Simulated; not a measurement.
# The cost of calculations on Co12BSi24

The system is a supercell of composition Co12BSi24. A run at the r²SCAN level (37 atoms, 3×3×2 k mesh) needed 59 s, on 8 threads of an Intel Xeon Platinum 8259CL (Cascade Lake). Every run below took under a minute.

Cell: 37 atoms, edges of 7.581, 7.581 and 11.371 Å, angles of 60°, 12.49 Å³ per atom. Single points with forces, computed with an electronic-structure code. Settings: a 3×3×2 k mesh; no spin polarisation. Each one ran with 8 threads of an Intel Xeon Platinum 8259CL (Cascade Lake).

| Method | Basis | Gap (eV) | Largest force (eV/Å) | Wall time |
| --- | --- | --- | --- | --- |
| LDA | PAW (an earlier set), 420 eV | none | 0.308 | 19 s |
| PBEsol | PAW (an earlier set), 420 eV | none | 0.072 | 19 s |
| r²SCAN | PAW (an earlier set), 500 eV | none | 0.351 | 59 s |

No ratio to LDA is drawn for r²SCAN, since the runs differ in settings.

The r²SCAN run was launched with `dft run input.yaml --threads 8 --pin off --max-ram 18841MiB --backend cpu --events-out ev --progress --plain --runs-dir out`.

Times are wall-clock times, each measured once on a host shared with other jobs, which makes it rough. The times of the program are those of a development build of December 2026. Results belong to these settings; their convergence is not shown here.
